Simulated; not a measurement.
# AlBH3OF at 6 levels of theory: results, times and hardware

AlBH3OF (SMILES [BH2][Al]([OH])[F]) has 7 atoms, and is taken here as neutral and with spin multiplicity 1. A run at the CCSD(T)/def2-TZVPP level (177 basis functions) needed 49 s, on 2 threads of an Arm Neoverse V2.

Neighbour distances include: Al–F 1.66 Å, Al–O 1.69 Å, Al–B 2.11 Å, O–H 0.96 Å. Single points, computed with an electronic-structure code. Settings: def2-TZVPP (177 functions). Each run used 2 threads of an Arm Neoverse V2.
- PBE-D4: 1.6 s; energy −443.98008 hartree
- r²SCAN-D4: 3.5 s; energy −444.21557 hartree
- B3LYP-D4: 2.5 s; energy −444.37931 hartree
- PBE0-D4: 2.3 s; energy −444.01074 hartree, HOMO–LUMO gap 5.72 eV
- ωB97M-V: 8.0 s; energy −444.26174 hartree
- CCSD(T) (8 frozen orbitals): 49 s; energy −443.56034 hartree, correlation energy −0.70714 hartree

At the same numerical settings on the same kind of machine, r²SCAN-D4 took about 2.3 times as long as PBE-D4, ωB97M-V about 5.2 times and CCSD(T) about 32 times.

The CCSD(T) run was launched with `dft run in.yaml --threads 2 --pin off --events-out ev --progress --plain --max-ram 4352MiB`.

Each time is the wall time of a single run on a host shared with other jobs, which makes it rough. The times of the program are those of a development build of December 2026. Unless noted, its times include a search for a lower state from other starts. The results hold for the settings shown, and need not be converged.
